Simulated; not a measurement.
# What PBE and CCSD(T) cost for CH3InO

CH3InO has 6 atoms, and is taken here as neutral and with spin multiplicity 1. A run at the CCSD(T)/def2-TZVPP level (154 basis functions) needed 57 s, on 2 threads of an Intel Xeon at 2.5 GHz. Every run below took under a minute.

Neighbour distances include: In–C 2.15 Å, C–O 1.34 Å, In–H 1.76 Å, O–H 0.96 Å. Single points, computed with an electronic-structure code. Settings: def2-TZVPP (154 functions); core potential. Each run used 2 threads of an Intel Xeon at 2.5 GHz.
- PBE-D4: 3.2 s; energy −305.09626 hartree
- r²SCAN-D4: 5.5 s; energy −305.22665 hartree
- B3LYP-D4: 4.5 s; energy −305.29550 hartree
- PBE0-D4: 4.5 s; energy −305.08642 hartree, HOMO–LUMO gap 3.29 eV
- ωB97M-V: 12 s; energy −305.11011 hartree
- CCSD(T) (6 frozen orbitals): 57 s; energy −304.35001 hartree, correlation energy −0.73345 hartree

At the same numerical settings on the same kind of machine, r²SCAN-D4 took about 1.7 times as long as PBE-D4, ωB97M-V about 3.8 times and CCSD(T) about 18 times.

The CCSD(T) run was launched with `dft run in.yaml --threads 2 --pin off --events-out ev --progress --plain --max-ram 4352MiB`.

Times are wall-clock times, each measured once on a host shared with other jobs, which makes it rough. The times of the program are those of a development build of December 2026. Unless noted, its times include a search for a lower state from other starts. The results hold for the settings shown, and need not be converged.
